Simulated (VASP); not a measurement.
# Cs3Bi: results and run times by method

The system is a crystal of composition Cs3Bi. A run at the r²SCAN+rVV10 level (4 atoms, 6×6×6 k mesh) finished in 7.9 min in VASP, with 1 MPI rank on an AMD EPYC (Zen 5).

Cell: 4 atoms, space group Pm-3m, edges of 5.864 Å, angles of 90°, 50.41 Å³ per atom. Single points, run with VASP 6.6.1. Settings: no spin polarisation. Each run used 1 MPI rank on an AMD EPYC (Zen 5).
- PBEsol (plane waves to 500 eV with PAW (Bi_d, Cs_sv); 4×4×4 mesh; also fields on a grid): 56 s; no gap, pressure 0.0 GPa
- r²SCAN+rVV10 (plane waves to 550 eV with PAW (Bi_d, Cs_sv); 6×6×6 mesh): 7.9 min; no gap, pressure 0.1 GPa

No cost ratio is given, since the runs differ in settings. The time of r²SCAN+rVV10 includes a first step with PBE, which took 92 s.

The starting cell is the same as above. Relaxation of cell and atoms, run with VASP 6.6.1. Settings: plane waves to 550 eV with PAW (Bi_d, Cs_sv); a 4×4×4 k mesh; no spin polarisation. r²SCAN+rVV10 took 16 min with 1 MPI rank on an AMD EPYC (Zen 5). Result: relaxed volume 51.01 Å³/atom, no gap.

The time of r²SCAN+rVV10 includes a first relaxation with PBE, which took 2.8 min.

Each step of the r²SCAN+rVV10 (single point) run was launched with `mpirun -np 1 vasp_std > vasp.out`.

Times are wall-clock times, each measured once on a shared host, where other jobs can slow it. Results belong to these settings; their convergence is not shown here.
